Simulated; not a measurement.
# The cost of calculations on Ta7

Ta7 has 7 atoms, and is taken here with a charge of +1 and with spin multiplicity 1. A run at the MP2/def2-TZVP level (280 basis functions) needed 27 s, on 4 threads of an AMD EPYC 9R45 (Zen 5), building on an earlier run. Every run below took under five minutes.

Neighbour distances: Ta–Ta 2.53 to 4.25 Å. Single points, computed with an electronic-structure code. Settings: def2-TZVP (280 functions); no search from other starts; core potential; started from an earlier run. Each run used 4 threads of an AMD EPYC 9R45 (Zen 5).
- PBE-D4 (also forces): 4.4 s; energy −399.08774 hartree, HOMO–LUMO gap 0.47 eV
- r²SCAN-D4: 7.5 s; energy −398.95891 hartree, HOMO–LUMO gap 0.56 eV
- HSE06-D4: 7.0 s; energy −398.66379 hartree, HOMO–LUMO gap 0.94 eV
- PBE0-D4: 10 s; energy −398.65931 hartree, HOMO–LUMO gap 1.65 eV
- ωB97M-V: 1.7 min; energy −397.96951 hartree, HOMO–LUMO gap 4.84 eV
- MP2 (no frozen orbitals): 27 s; energy −397.12724 hartree, correlation energy −3.18439 hartree

No ratio to PBE-D4 is drawn for the higher levels, since the runs differ in settings.

The MP2 run was launched with `dft run in.yaml --threads 4 --pin off --events-out ev --progress --plain --max-ram 4787MiB`.

Times are wall-clock times, each measured once on a shared host, where other jobs can slow it. The times of the program are those of a development build of December 2026. Results belong to these settings; their convergence is not shown here.
